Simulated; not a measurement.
# In6Sb4Br6: results and run times by method

In6Sb4Br6 has 16 atoms, and is taken here as neutral and with spin multiplicity 1. A run at the RPA@PBE/def2-SVP level (452 basis functions) needed 15 s, on one NVIDIA H100 GPU and 2 threads of an AMD EPYC 7R13 (Zen 3), building on an earlier run.

Neighbour distances include: Sb–Sb 2.70 to 2.86 Å, In–Sb 2.78 to 3.45 Å, In–In 3.22 to 3.50 Å, Sb–Br 2.82 to 2.99 Å. Single points, computed with an electronic-structure code. Settings: def2-SVP (452 functions); no search from other starts; core potential; started from an earlier run. Each run used one NVIDIA H100 GPU and 2 threads of an AMD EPYC 7R13 (Zen 3).

| Method | Energy (hartree) | Correlation energy (hartree) | HOMO–LUMO gap (eV) | Dipole (D) | Wall time | Notes |
| --- | --- | --- | --- | --- | --- | --- |
| PBE-D4 | −17543.37322 | – | 1.37 | 3.53 | 6.0 s | density fitting; also forces |
| r²SCAN-D4 | −17546.38160 | – | 1.54 | – | 6.0 s | density fitting |
| HF | −17525.51138 | – | 6.17 | – | 5.5 s | density fitting |
| PBE0-D4 | −17543.90872 | – | 2.54 | – | 4.7 s | density fitting |
| MP2 | −17527.88594 | −2.37407 | – | – | 13 s | 94 frozen orbitals |
| RPA@PBE | −17528.81052 | −3.54303 | – | – | 15 s | 94 frozen orbitals |

No ratio to PBE-D4 is drawn for the higher levels, since the runs differ in settings. A busy host probably lengthened the run of RPA@PBE.

The RPA@PBE run was launched with `dft run in.yaml --threads 2 --pin off --events-out ev --progress --plain --max-ram 22528MiB --backend cuda --devices 0, --max-vram 18GiB`.

Each time is the wall time of a single run on a host shared with other jobs, which makes it rough. Other jobs may have used the GPU too. The program was a development build of December 2026, and later builds may differ in speed. Results belong to these settings; their convergence is not shown here.
